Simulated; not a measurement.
# The cost of calculations on C2H9OSbSi

C2H9OSbSi (SMILES CCO[SiH2][SbH2]) has 14 atoms, and is taken here as neutral and with spin multiplicity 1. A run at the r²SCAN-D4/def2-SVP level (131 basis functions) took 2.0 s, on 2 threads of an Intel Xeon Platinum 8488C (Sapphire Rapids). Every run below took under ten seconds.

Neighbour distances include: Si–Sb 2.54 Å, Si–O 1.62 Å, C–O 1.40 Å, C–C 1.52 Å. Single points, run with an electronic-structure code. Each run used 2 threads of an Intel Xeon Platinum 8488C (Sapphire Rapids).
- r²SCAN-D4 (def2-SVP, 131 functions; no search from other starts; core potential): 2.0 s; energy −686.37358 hartree, HOMO–LUMO gap 5.18 eV
- HF (STO-3G, 60 functions): 0.55 s; energy −6690.88976 hartree

No ratio is drawn from the two times, since the runs differ in settings.

The r²SCAN-D4/def2-SVP run was launched with `dft run input.yaml --threads 2 --pin off --max-ram 6090MiB --events-out events.jsonl --progress --plain --runs-dir runs`.

Each time is the wall time of a single run on a shared host, where other jobs can slow it. The times of the program are those of a development build of December 2026. Unless noted, its times include a search for a lower state from other starts. The results hold for the settings shown, and need not be converged.
